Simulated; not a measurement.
# How long does HSE06 take for Cs7Sn8HBr24?

The system is a supercell of composition Cs7Sn8HBr24. A run at the HSE06 level (40 atoms, 1×1×1 shifted k mesh) took 4.3 min, on 7 threads of an Arm Neoverse V2.

Starting cell: 40 atoms, edges of 11.500 Å, angles of 90°, 38.02 Å³ per atom. Relaxation of the atoms, computed with an electronic-structure code. Further output: populations. Settings: plane waves to 420 eV with PAW; a 1×1×1 shifted k mesh; no spin polarisation; symmetry off. PBEsol took 3.0 min on 7 threads of an Arm Neoverse V2. Result: gap 2.04 eV.

Cell: 40 atoms, edges of 11.500 Å, angles of 90°, 38.02 Å³ per atom. Its atoms' positions may differ from those above. Single point with forces, populations and analysis of states, run with an electronic-structure code. Settings: plane waves to 420 eV with PAW; a 1×1×1 shifted k mesh; no spin polarisation; symmetry off. HSE06 took 4.3 min on 7 threads of an Arm Neoverse V2. Result: gap 2.70 eV, largest force 0.369 eV/Å.

The HSE06 run was launched with `dft run in.yaml --threads 7 --pin off --max-ram 13300MiB --runs-dir r --events-out ev --progress --plain`.

Each time is the wall time of a single run on a shared host, where other jobs can slow it. The times of the program are those of a development build of December 2026. Gaps lie between the cell's highest filled and lowest empty level on the k mesh. The results hold for the settings shown, and need not be converged.
